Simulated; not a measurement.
# C5H5FO3: results and run times by method

C5H5FO3 (SMILES C=C(F)C1COC(=O)O1) has 14 atoms, and is taken here as neutral and with spin multiplicity 1. A run at the CCSD(T)/def2-SVP level (151 basis functions) finished in 62 s, on 4 threads of an Arm Neoverse V1. Every run below took under five minutes.

Neighbour distances: C–F 1.35 Å, C–O 1.19 to 1.42 Å, C–C 1.33 to 1.54 Å, C–H 1.09 to 1.10 Å. Single points, computed with an electronic-structure code. Each run used 4 threads of an Arm Neoverse V1.

| Method | Basis | Energy (hartree) | Correlation energy (hartree) | Wall time | Notes |
| --- | --- | --- | --- | --- | --- |
| MP2 | def2-TZVPP (349 functions) | −518.20227 | −1.72414 | 11 s | 9 frozen orbitals |
| CCSD(T) | def2-SVP (151 functions) | −517.32296 | −1.46046 | 62 s | 9 frozen orbitals |

No ratio is drawn from the two times, since the runs differ in settings.

Another geometry was used too. Neighbour distances: C–F 1.35 Å, C–O 1.18 to 1.41 Å, C–C 1.32 to 1.55 Å, C–H 1.07 to 1.10 Å. Single point, run with an electronic-structure code. Settings: def2-SVP (151 functions); no search from other starts. r²SCAN-D4 took 1.9 s on 4 threads of an Arm Neoverse V1. Result: energy −518.38669 hartree.

The CCSD(T)/def2-SVP run was launched with `dft run input.yaml --threads 4 --pin off --max-ram 7830MiB --events-out events.jsonl --progress --plain --runs-dir runs`.

Each time is the wall time of a single run on a host shared with other jobs, which makes it rough. The program was a development build of December 2026, and later builds may differ in speed. Unless noted, its times include a search for a lower state from other starts. The results hold for the settings shown, and need not be converged.
